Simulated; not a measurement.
# Timings for SiH4SO: PBE, CCSD(T) and more

SiH4SO has 7 atoms, and is taken here with a charge of +1 and with spin multiplicity 2. A run at the CCSD(T)/def2-TZVPP level (171 basis functions) took 3.8 min, on 2 threads of an AMD EPYC 7571. Every run below took under five minutes.

Neighbour distances include: Si–S 2.13 Å, Si–O 1.64 Å, S–H 1.34 Å, Si–H 1.48 Å. Single points, computed with an electronic-structure code. Settings: unrestricted. Hardware for each run: 2 threads of an AMD EPYC 7571.

| Method | Basis | Energy (hartree) | Correlation energy (hartree) | Wall time | Notes |
| --- | --- | --- | --- | --- | --- |
| PBE-D4 | def2-TZVPP (171 functions) | −764.68222 | – | 11 s |  |
| r²SCAN-D4 | def2-TZVPP (171 functions) | −764.99173 | – | 20 s |  |
| B3LYP-D4 | def2-TZVPP (171 functions) | −765.12723 | – | 15 s |  |
| PBE0-D4 | def2-TZVPP (171 functions) | −764.73791 | – | 14 s |  |
| ωB97M-V | def2-TZVPP (171 functions) | −765.00190 | – | 39 s |  |
| B2PLYP | def2-TZVPP (171 functions) | −764.78064 | – | 21 s | 11 frozen orbitals |
| MP2 | def2-QZVPP (317 functions) | −764.03479 | −0.54692 | 65 s | 11 frozen orbitals |
| CCSD(T) | def2-TZVPP (171 functions) | −764.02937 | −0.56609 | 3.8 min | 11 frozen orbitals |

No ratio to PBE-D4/def2-TZVPP is drawn for the higher levels, because of different settings or searches for a lower state.

The CCSD(T)/def2-TZVPP run was launched with `dft run in.yaml --threads 2 --pin off --events-out ev --progress --plain --max-ram 4352MiB`.

Each time is the wall time of a single run on a host shared with other jobs, which makes it rough. The times of the program are those of a development build of December 2026. Unless noted, its times include a search for a lower state from other starts. Results belong to these settings; their convergence is not shown here.
